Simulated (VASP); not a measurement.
# The cost of calculations on K2LiZnF5

The system is a supercell of composition K2LiZnF5 with a charge of −1 per cell. A run at the PBE0 level (9 atoms, 2×2×2 shifted k mesh) took 6.1 min in VASP, with 4 MPI ranks on an Intel Xeon Platinum 8375C (Ice Lake). Every run below took under ten minutes.

Cell: 9 atoms, edges of 8.105, 4.052 and 4.052 Å, angles of 90°, 14.79 Å³ per atom. Single points with forces, stress and populations, computed with VASP 6.6.1. Settings: a 2×2×2 shifted k mesh; spin-polarised.

| Method | Basis | Largest force (eV/Å) | Net moment (μB) | Wall time | Hardware | Notes |
| --- | --- | --- | --- | --- | --- | --- |
| PBE | PAW (F, K_sv, Li_sv, Zn), 650 eV | 5.036 | 1.00 | 1.8 min | 1 MPI rank, Intel Xeon | also fields on a grid |
| r²SCAN | PAW (F, K_sv, Li_sv, Zn), 720 eV | 4.961 | 1.00 | 6.6 min | 1 MPI rank, AMD EPYC (Zen 5) |  |
| PBE0 | PAW (F, K_sv, Li_sv, Zn), 650 eV | 4.969 | 1.00 | 6.1 min | 4 MPI ranks, Intel Xeon Platinum 8375C (Ice Lake) | PRECFOCK = Fast; also fields on a grid |

No ratio to PBE is drawn for r²SCAN or PBE0, since the runs differ in hardware and settings. The forces show that the atoms are well away from equilibrium. The times of r²SCAN and PBE0 include a first step with PBE, which took 90 s and 41 s.

Each step of the PBE0 run was launched with `mpirun -np 4 vasp_std > vasp.out`.

Times are wall-clock times, each measured once on a host shared with other jobs, which makes it rough. The 2×2×2 mesh is coarse, and a denser one would cost more. Results belong to these settings; their convergence is not shown here.
